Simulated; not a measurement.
# How long does CCSD(T) take for CH4BClSi?

CH4BClSi (SMILES Cl[SiH]1BC1) has 8 atoms, and is taken here as neutral and with spin multiplicity 1. A run at the CCSD(T)/def2-TZVPP level (202 basis functions) needed 46 s, on 2 threads of an Arm Neoverse V2. Every run below took under a minute.

Neighbour distances include: Si–Cl 2.05 Å, Si–C 2.04 Å, B–Si 1.88 Å, B–C 1.48 Å. Single points, run with an electronic-structure code. Hardware for each run: 2 threads of an Arm Neoverse V2.

| Method | Basis | Energy (hartree) | Correlation energy (hartree) | HOMO–LUMO gap (eV) | Dipole (D) | Wall time | Notes |
| --- | --- | --- | --- | --- | --- | --- | --- |
| LDA | def2-TZVPP (202 functions) | −811.77174 | – | 3.67 | – | 1.2 s |  |
| BLYP-D4 | def2-TZVPP (202 functions) | −815.05380 | – | 3.79 | – | 2.2 s |  |
| B97M-V | def2-TZVPP (202 functions) | −814.90656 | – | 4.25 | – | 9.0 s |  |
| r²SCAN-D4 | def2-TZVPP (202 functions) | −814.98635 | – | 4.19 | 1.35 | 4.8 s | also forces |
| HSE06-D4 | def2-TZVPP (202 functions) | −814.71064 | – | 4.95 | – | 3.0 s |  |
| PBE0-D4 | def2-TZVPP (202 functions) | −814.72959 | – | 5.72 | – | 2.7 s |  |
| r²SCANh-D4 | def2-TZVPP (202 functions) | −814.98089 | – | 4.91 | – | 4.8 s |  |
| PBE-QIDH | def2-TZVPP (202 functions) | −814.54166 | – | – | – | 5.0 s | 12 frozen orbitals |
| MP2 | def2-QZVPP (374 functions) | −813.98028 | −0.62448 | – | – | 16 s | 12 frozen orbitals |
| RPA@PBE | def2-TZVPP (202 functions) | −814.28369 | −0.99836 | – | – | 4.0 s | 12 frozen orbitals |
| CCSD(T) | def2-TZVPP (202 functions) | −813.98476 | −0.65345 | – | – | 46 s | 12 frozen orbitals |

With matching settings and hardware, PBE-QIDH/def2-TZVPP took about 4.0 times as long as LDA/def2-TZVPP, RPA@PBE/def2-TZVPP about 3.2 times and CCSD(T)/def2-TZVPP about 36 times. No ratio to LDA/def2-TZVPP is drawn for r²SCAN-D4/def2-TZVPP or MP2/def2-QZVPP, since the runs differ in settings.

The CCSD(T)/def2-TZVPP run was launched with `dft run in.yaml --threads 2 --pin off --events-out ev --progress --plain --max-ram 4352MiB`.

Times are wall-clock times, each measured once on a shared host, where other jobs can slow it. The program was a development build of December 2026, and later builds may differ in speed. Unless noted, its times include a search for a lower state from other starts. The results hold for the settings shown, and need not be converged.
